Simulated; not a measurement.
# Timings for Hf16PO31: r²SCAN and HSE06

The system is a supercell of composition Hf16PO31 with a charge of −1 per cell. A run at the HSE06 level (48 atoms, 1×1×1 shifted k mesh) took 20 s, on one NVIDIA H100 GPU and 4 threads of an AMD EPYC 7R13 (Zen 3).

Cell: 48 atoms, edges of 10.192, 10.353 and 5.271 Å, angles of 90°, 99.6° and 90°, 11.42 Å³ per atom. Single points with forces, populations and analysis of states, run with an electronic-structure code. Settings: a 1×1×1 shifted k mesh; no spin polarisation; symmetry off. Each run used one NVIDIA H100 GPU and 4 threads of an AMD EPYC 7R13 (Zen 3).

| Method | Basis | Gap (eV) | Largest force (eV/Å) | Wall time |
| --- | --- | --- | --- | --- |
| r²SCAN | PAW, 500 eV | 2.66 | 0.267 | 4.0 s |
| HSE06 | PAW, 420 eV | 3.43 | 0.201 | 20 s |

No ratio is drawn from the two times, since the runs differ in settings. At one k point in this cell, the results of HSE06 may be off.

The HSE06 run was launched with `dft run in.yaml --threads 4 --pin off --max-ram 38950MiB --runs-dir r --events-out ev --progress --plain --backend cuda --devices 0, --max-vram 37GiB`.

Times are wall-clock times, each measured once on a shared host, where other jobs can slow it. Other jobs may have used the GPU too. The times of the program are those of a development build of December 2026. Gaps lie between the cell's highest filled and lowest empty level on the k mesh. The 1×1×1 mesh is coarse, and a denser one would cost more. Results belong to these settings; their convergence is not shown here.
